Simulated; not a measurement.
# Timings for C6H3Ga: HF and r²SCAN

C6H3Ga (SMILES C#CC#CC#[C][GaH2]) has 10 atoms, and is taken here as neutral and with spin multiplicity 1. A run at the r²SCAN-D4/def2-SVP level (131 basis functions) needed 2.2 s, on 2 threads of an Arm Neoverse V2. Every run below took under ten seconds.

Neighbour distances: Ga–C 1.95 Å, C–C 1.21 to 1.35 Å, Ga–H 1.56 Å, C–H 1.05 Å. Single points, run with an electronic-structure code. Each one ran with 2 threads of an Arm Neoverse V2.

| Method | Basis | Energy (hartree) | HOMO–LUMO gap (eV) | Wall time | Notes |
| --- | --- | --- | --- | --- | --- |
| r²SCAN-D4 | def2-SVP (131 functions) | −2154.53504 | 3.12 | 2.2 s | no search from other starts |
| HF | STO-3G (51 functions) | −2126.80303 | – | 0.46 s |  |

No ratio is drawn from the two times, since the runs differ in settings.

The r²SCAN-D4/def2-SVP run was launched with `dft run input.yaml --threads 2 --pin off --max-ram 6090MiB --events-out events.jsonl --progress --plain --runs-dir runs`.

Times are wall-clock times, each measured once on a host shared with other jobs, which makes it rough. The times of the program are those of a development build of December 2026. Unless noted, its times include a search for a lower state from other starts. Results belong to these settings; their convergence is not shown here.
